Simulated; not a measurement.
# The cost of calculations on SnHO2

SnHO2 has 4 atoms, and is taken here with a charge of +1 and with spin multiplicity 1. A run at the B2PLYP/def2-TZVP level (118 basis functions) took 26 s, on 1 thread of an AMD EPYC 7R13 (Zen 3). Every run below took under five minutes.

Neighbour distances: Sn–O 1.87 Å, Sn–H 1.70 Å. Single points, run with an electronic-structure code. Settings: def2-TZVP (118 functions); unrestricted; core potential.

| Method | Energy (hartree) | Wall time | Hardware | Notes |
| --- | --- | --- | --- | --- |
| PBE | −364.77244 | 28 s | 1 thread, AMD EPYC 7R13 (Zen 3) |  |
| r²SCAN | −364.94169 | 75 s | 1 thread, AMD EPYC 7R13 (Zen 3) |  |
| HF | −363.32501 | 9.5 s | 1 × NVIDIA H100 + 1 thread, AMD EPYC 7R13 (Zen 3) |  |
| B3LYP | −364.99845 | 27 s | 1 thread, AMD EPYC 7R13 (Zen 3) |  |
| PBE0 | −364.77463 | 22 s | 1 thread, AMD EPYC 7R13 (Zen 3) |  |
| ωB97M-V | −364.83666 | 50 s | 1 thread, AMD EPYC 7R13 (Zen 3) |  |
| B2PLYP | −364.55584 | 26 s | 1 thread, AMD EPYC 7R13 (Zen 3) | 11 frozen orbitals |

No ratio to PBE is drawn for the higher levels, because of searches for a lower state. ⟨S²⟩ of the unrestricted determinant reaches 1.02, against 0.00 for a pure spin state.

The B2PLYP run was launched with `dft run in.yaml --threads 1 --pin off --events-out ev --progress --plain --max-ram 5632MiB --backend cpu`.

Each time is the wall time of a single run on a host shared with other jobs, which makes it rough. Other jobs may have used the GPU too. The program was a development build of December 2026, and later builds may differ in speed. Unless noted, its times include a search for a lower state from other starts. Results belong to these settings; their convergence is not shown here.
